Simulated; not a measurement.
# GaSnSiH2 at 3 levels of theory: results, times and hardware

GaSnSiH2 has 5 atoms, and is taken here with a charge of −1 and with spin multiplicity 1. A run at the CCSD(T)/def2-SVPD level (110 basis functions) finished in 15 s, on 2 threads of an Intel Xeon Platinum 8488C (Sapphire Rapids). Every run below took under a minute.

Neighbour distances: Sn–Si 2.50 Å, Ga–Si 2.45 Å, Sn–H 1.93 Å, Si–H 1.53 Å. Single points, computed with an electronic-structure code. Settings: core potential. Each one ran with 2 threads of an Intel Xeon Platinum 8488C (Sapphire Rapids).
- PBE0 (def2-TZVPD, 171 functions; also forces): 5.1 s; energy −2429.53181 hartree, HOMO–LUMO gap 3.03 eV
- MP2 (def2-TZVPPD, 192 functions; 18 frozen orbitals): 7.8 s; energy −2427.38116 hartree, correlation energy −0.67962 hartree
- CCSD(T) (def2-SVPD, 110 functions; 18 frozen orbitals): 15 s; energy −2426.82683 hartree, correlation energy −0.48022 hartree

No ratio to PBE0/def2-TZVPD is drawn for MP2/def2-TZVPPD or CCSD(T)/def2-SVPD, since the runs differ in settings.

The CCSD(T)/def2-SVPD run was launched with `dft run input.yaml --threads 2 --pin off --max-ram 4350MiB --events-out events.jsonl --progress --plain --runs-dir runs`.

Times are wall-clock times, each measured once on a shared host, where other jobs can slow it. The times of the program are those of a development build of December 2026. Unless noted, its times include a search for a lower state from other starts. The results hold for the settings shown, and need not be converged.
